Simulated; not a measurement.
# Timings for CaRu2O4: PBE and r²SCAN

The system is a crystal of composition CaRu2O4. A run at the r²SCAN level (14 atoms, 6×6×6 k mesh) needed 3.8 min, on 1 thread of an Intel Xeon at 2.5 GHz (Skylake/Cascade Lake). Every run below took under five minutes.

Cell: 14 atoms, space group Fd-3m, edges of 6.321 Å, angles of 60°, 12.76 Å³ per atom. Single points with forces, stress and populations, computed with an electronic-structure code. Settings: spin-polarised. Each run used 1 thread of an Intel Xeon at 2.5 GHz (Skylake/Cascade Lake).

| Method | Basis | k mesh | Gap (eV) | Pressure (GPa) | Largest force (eV/Å) | Net moment (μB) | Wall time |
| --- | --- | --- | --- | --- | --- | --- | --- |
| PBE | PAW, 420 eV | 4×4×4 | none | 0.1 | 0.067 | 3.97 | 49 s |
| r²SCAN | PAW, 500 eV | 6×6×6 | none | −3.4 | 0.052 | 4.00 | 3.8 min |

No ratio is drawn from the two times, since the runs differ in settings.

The r²SCAN run was launched with `dft run input.yaml --threads 1 --pin off --max-ram 2560MiB --backend cpu --events-out ev --progress --plain --runs-dir out`.

Times are wall-clock times, each measured once on a shared host, where other jobs can slow it. The program was a development build of December 2026, and later builds may differ in speed. With spin, its times can include a search for a lower state. Some runs may not have reached the lowest state. Results belong to these settings; their convergence is not shown here.
